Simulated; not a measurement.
What PBE and HSE06 cost for W25Se48

The system is a supercell of composition W25Se48. A run at the HSE06 level (73 atoms, 1×1×1 shifted k mesh) needed 56 s, on one NVIDIA H100 GPU and 4 threads of an AMD EPYC 7R13 (Zen 3), building on an earlier run. Every run below took under a minute.

Cell: 73 atoms, edges of 11.258, 11.258 and 12.826 Å, angles of 90°, 90° and 120°, 19.29 Å³ per atom. Single points with forces, computed with an electronic-structure code. Settings: no spin polarisation. Hardware for each run: one NVIDIA H100 GPU and 4 threads of an AMD EPYC 7R13 (Zen 3).

Method  Basis                         k mesh         Gap (eV)  Largest force (eV/Å)  Wall time  Notes
PBE     PAW (an earlier set), 420 eV  2×2×2 shifted  0.23      0.113                 24 s       started from an earlier run; also populations and analysis of states
r²SCAN  PAW (an earlier set), 500 eV  2×2×2 shifted  0.33      0.383                 15 s
HSE06   PAW (an earlier set), 420 eV  1×1×1 shifted  0.96      0.575                 56 s       started from an earlier run; also populations and analysis of states

No ratio to PBE is drawn for r²SCAN or HSE06, since the runs differ in settings.

Times are wall-clock times, each measured once on a shared host, where other jobs can slow it. Other jobs may have used the GPU too. The program was a development build of December 2026, and later builds may differ in speed. Gaps lie between the cell's highest filled and lowest empty level on the k mesh. The results hold for the settings shown, and need not be converged.
